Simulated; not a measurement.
The cost of calculations on CH6B2N

CH6B2N (SMILES BB=[NH+]C) has 10 atoms, and is taken here with a charge of +1 and with spin multiplicity 1. A run at the r²SCAN-D4/def2-SVP level (86 basis functions) needed 0.68 s, on 2 threads of an Intel Xeon 6975P-C (Granite Rapids). Every run below took under ten seconds.

Neighbour distances include: C–N 1.45 Å, B–N 1.32 Å, B–B 1.58 Å, N–H 1.02 Å. Single points, computed with an electronic-structure code. Each run used 2 threads of an Intel Xeon 6975P-C (Granite Rapids).

Method     Basis                    Energy (hartree)  HOMO–LUMO gap (eV)  Wall time  Notes
r²SCAN-D4  def2-SVP (86 functions)  −145.64859        4.50                0.68 s     no search from other starts
HF         STO-3G (26 functions)    −143.17133        –                   0.08 s

No ratio is drawn from the two times, since the runs differ in settings.

The r²SCAN-D4/def2-SVP run was launched with:
    dft run input.yaml --threads 2 --pin off --max-ram 4350MiB --events-out events.jsonl --progress --plain --runs-dir runs

Times are wall-clock times, each measured once on a host shared with other jobs, which makes it rough. The times of the program are those of a development build of December 2026. Unless noted, its times include a search for a lower state from other starts. The results hold for the settings shown, and need not be converged.
